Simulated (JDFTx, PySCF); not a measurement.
# Timings for GeH2BrCl: G₀W₀@PBE0 and more

The system is GeH2BrCl in a periodic box. A run at the G₀W₀@PBE0 level (5 atoms, 1×1×1 k mesh) finished in 55 s in PySCF, on 2 threads of an Arm Neoverse V1, building on an earlier run.

Cell: 5 atoms, edges of 13.000, 12.000 and 12.000 Å, angles of 90°. Single points, run with PySCF 2.14.0. Settings: Gaussian basis 6-31g* (all-electron); a 1×1×1 k mesh; no spin polarisation; integrals read from an earlier run. Hardware for each run: 2 threads of an Arm Neoverse V1.
- RPA@PBE (23 frozen bands; time includes a second solve with a finite-size correction): 64 s; correlation energy −4.851 eV/atom
- G₀W₀@PBE0 (23 frozen bands): 55 s; gap 11.76 eV

No cost ratio is given, because of a start from an earlier run. The 11.76 eV of G₀W₀@PBE0 is a quasiparticle gap; its starting point has 7.58 eV.

The cell is the same as above. Single point with forces, computed with JDFTx 1.7.0 (patched build). Settings: plane waves to 1061 eV with PseudoDojo-SR-PBE-0.5-standard with smoothed tails; a 1×1×1 k mesh; no spin polarisation. PBE result: gap 5.03 eV, largest force 0.355 eV/Å.

The G₀W₀@PBE0 run was launched with `OMP_NUM_THREADS=2 python -u run.py > log`.

Each time is the wall time of a single run on a host shared with other jobs, which makes it rough. Gaps lie between the cell's highest filled and lowest empty level on the k mesh. Results belong to these settings; their convergence is not shown here.
